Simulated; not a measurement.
# C3H2B: results and run times by method

C3H2B (SMILES B#C[C+]=C) has 6 atoms, and is taken here with a charge of +1 and with spin multiplicity 1. A run at the CCSD(T)/def2-TZVPP level (152 basis functions) took 31 s, on 2 threads of an Arm Neoverse V1. Every run below took under a minute.

Neighbour distances: C–C 1.26 to 1.33 Å, B–C 1.50 Å, C–H 1.09 Å. Single points, run with an electronic-structure code. Settings: def2-TZVPP (152 functions). Hardware for each run: 2 threads of an Arm Neoverse V1.

| Method | Energy (hartree) | Correlation energy (hartree) | HOMO–LUMO gap (eV) | Wall time | Notes |
| --- | --- | --- | --- | --- | --- |
| PBE-D4 | −139.68496 | – | – | 2.3 s |  |
| r²SCAN-D4 | −139.77944 | – | – | 5.5 s |  |
| B3LYP-D4 | −139.88023 | – | – | 1.7 s |  |
| PBE0-D4 | −139.67918 | – | 2.13 | 1.8 s |  |
| ωB97M-V | −139.80137 | – | – | 5.5 s |  |
| CCSD(T) | −139.54965 | −0.57922 | – | 31 s | 4 frozen orbitals |

On like hardware and at like settings, r²SCAN-D4 took about 2.4 times as long as PBE-D4, ωB97M-V about 2.4 times and CCSD(T) about 13 times. The T1 diagnostic reaches 0.080, so coupled cluster is less dependable here than usual.

The CCSD(T) run was launched with `dft run in.yaml --threads 2 --pin off --events-out ev --progress --plain --max-ram 4352MiB`.

Each time is the wall time of a single run on a shared host, where other jobs can slow it. The program was a development build of December 2026, and later builds may differ in speed. Unless noted, its times include a search for a lower state from other starts. The results hold for the settings shown, and need not be converged.
